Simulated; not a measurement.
# PdZn at 2 levels of theory: results, times and hardware

The system is a crystal of composition PdZn. A relaxation of cell and atoms at the r²SCAN level (2 atoms, 18×18×16 k mesh) finished in 3.3 min, on 1 thread of an Arm Neoverse V1.

Starting cell: 2 atoms, space group P4/mmm, edges of 2.930, 2.930 and 3.367 Å, angles of 90°, 14.45 Å³ per atom. Relaxations of cell and atoms, computed with an electronic-structure code. Settings: an 18×18×16 k mesh; no spin polarisation. Hardware for each run: 1 thread of an Arm Neoverse V1.
- PBE (plane waves to 420 eV with PAW): 69 s; relaxed volume 14.44 Å³/atom, no gap
- r²SCAN (plane waves to 500 eV with PAW): 3.3 min; relaxed volume 13.93 Å³/atom, no gap

No ratio is drawn from the two times, since the runs differ in settings.

The r²SCAN run was launched with `dft run input.yaml --threads 1 --pin off --max-ram 2560MiB --backend cpu --events-out ev --progress --plain --runs-dir out`.

Each time is the wall time of a single run on a shared host, where other jobs can slow it. The program was a development build of December 2026, and later builds may differ in speed. The results hold for the settings shown, and need not be converged.
